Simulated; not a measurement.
# What PBE and CCSD(T) cost for CH6SSi

CH6SSi has 9 atoms, and is taken here as neutral and with spin multiplicity 1. A run at the CCSD(T)/def2-TZVPP level (199 basis functions) took 42 s, on 2 threads of an Arm Neoverse V1. Every run below took under a minute.

Neighbour distances include: C–S 1.65 Å, Si–C 1.82 Å, S–H 1.37 to 1.38 Å, Si–H 1.49 to 1.50 Å. Single points, run with an electronic-structure code. Settings: def2-TZVPP (199 functions). Hardware for each run: 2 threads of an Arm Neoverse V1.

| Method | Energy (hartree) | Correlation energy (hartree) | HOMO–LUMO gap (eV) | Wall time | Notes |
| --- | --- | --- | --- | --- | --- |
| PBE-D4 | −728.96673 | – | – | 2.2 s |  |
| r²SCAN-D4 | −729.26484 | – | – | 4.3 s |  |
| B3LYP-D4 | −729.40063 | – | – | 2.8 s |  |
| PBE0-D4 | −729.03507 | – | 5.89 | 3.0 s |  |
| ωB97M-V | −729.26125 | – | – | 9.0 s |  |
| CCSD(T) | −728.32758 | −0.56706 | – | 42 s | 11 frozen orbitals |

On like hardware and at like settings, r²SCAN-D4 took about 2.0 times as long as PBE-D4, ωB97M-V about 4.2 times and CCSD(T) about 19 times.

The CCSD(T) run was launched with `dft run in.yaml --threads 2 --pin off --events-out ev --progress --plain --max-ram 4352MiB`.

Each time is the wall time of a single run on a shared host, where other jobs can slow it. The times of the program are those of a development build of December 2026. Unless noted, its times include a search for a lower state from other starts. Results belong to these settings; their convergence is not shown here.
